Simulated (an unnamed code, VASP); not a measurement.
TiTe2: results and run times by method

The system is a crystal of composition TiTe2. A run at the HSE06 level (6 atoms, 2×2×4 k mesh) took 48 s in the unnamed code, on 4 threads of an Arm Neoverse V2.

Cell: 6 atoms, space group P4_2/mnm, edges of 6.684, 6.684 and 3.852 Å, angles of 90°, 28.68 Å³ per atom. Single points with forces and stress, run with the unnamed code. Settings: plane waves to 420 eV with PAW; no spin polarisation. Each one ran with 4 threads of an Arm Neoverse V2.

Method  k mesh  Gap (eV)  Pressure (GPa)  Largest force (eV/Å)  Wall time  Notes
PBE     4×4×4   none      0.4             0.052                 2.6 s
HSE06   2×2×4   none      −1.6            0.128                 48 s       also fields on a grid

No cost ratio is given, since the runs differ in settings.

Starting cell: 6 atoms, space group P4_2/mnm, edges of 6.693, 6.693 and 3.630 Å, angles of 90°, 27.10 Å³ per atom. Relaxation of cell and atoms, computed with VASP 6.6.1. Settings: plane waves to 550 eV with PAW (Te, Ti_sv); a 4×4×6 k mesh; no spin polarisation; r²SCAN+rVV10. Result: relaxed volume 28.35 Å³/atom, no gap.

r²SCAN+rVV10 includes a first relaxation with PBE.

The HSE06 run was launched with:
    dft run input.yaml --threads 4 --pin off --max-ram 4608MiB --backend cpu --events-out ev --progress --plain --runs-dir out

Times are wall-clock times, each measured once on a host shared with other jobs, which makes it rough. The times of the unnamed code are those of a development build of December 2026. The 2×2×4 mesh is coarse, and a denser one would cost more. Results belong to these settings; their convergence is not shown here.
